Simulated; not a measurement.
# What HF and r²SCAN cost for C2H3Al2F

C2H3Al2F has 8 atoms, and is taken here as neutral and with spin multiplicity 1. A run at the r²SCAN-D4/def2-SVP level (93 basis functions) took 4.5 s, on 2 threads of an AMD EPYC (Zen 3).

Neighbour distances include: Al–Al 2.54 Å, Al–F 1.66 Å, Al–C 1.96 Å, C–C 1.22 Å. Single points, computed with an electronic-structure code. Each run used 2 threads of an AMD EPYC (Zen 3).

| Method | Basis | Energy (hartree) | Wall time | Notes |
| --- | --- | --- | --- | --- |
| r²SCAN-D4 | def2-SVP (93 functions) | −662.24249 | 4.5 s | no search from other starts |
| HF | STO-3G (36 functions) | −652.53745 | 0.81 s |  |

No cost ratio is given, since the runs differ in settings.

The r²SCAN-D4/def2-SVP run was launched with `dft run input.yaml --threads 2 --pin off --max-ram 4350MiB --events-out events.jsonl --progress --plain --runs-dir runs`.

Each time is the wall time of a single run on a shared host, where other jobs can slow it. The times of the program are those of a development build of December 2026. Unless noted, its times include a search for a lower state from other starts. The results hold for the settings shown, and need not be converged.
